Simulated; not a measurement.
# C36H14S14: results and run times by method

C36H14S14 has 64 atoms, and is taken here with a charge of −1 and with spin multiplicity 2. A run at the PBE0-D4/def2-SVP level (826 basis functions) needed 44 s, on one NVIDIA H100 GPU and 5 threads of an AMD EPYC 7R13 (Zen 3). Every run below took under a minute.

Neighbour distances: C–S 1.74 to 1.77 Å, C–C 1.39 to 1.44 Å, S–H 1.37 Å, C–H 1.10 Å. Single points, run with an electronic-structure code. Settings: def2-SVP (826 functions); unrestricted; no search from other starts; density fitting. Each run used one NVIDIA H100 GPU and 5 threads of an AMD EPYC 7R13 (Zen 3).

| Method | Energy (hartree) | Wall time | Notes |
| --- | --- | --- | --- |
| PBE-D4 | −6948.40949 | 33 s | started from an earlier run |
| PBE0-D4 | −6948.88791 | 44 s |  |

No ratio is drawn from the two times, since the runs differ in settings.

The PBE0-D4 run was launched with `dft run in.yaml --threads 5 --pin off --events-out ev --progress --plain --max-ram 66560MiB --backend cuda --devices 0, --max-vram 37GiB`.

Times are wall-clock times, each measured once on a host shared with other jobs, which makes it rough. Other jobs may have used the GPU too. The times of the program are those of a development build of December 2026. Results belong to these settings; their convergence is not shown here.
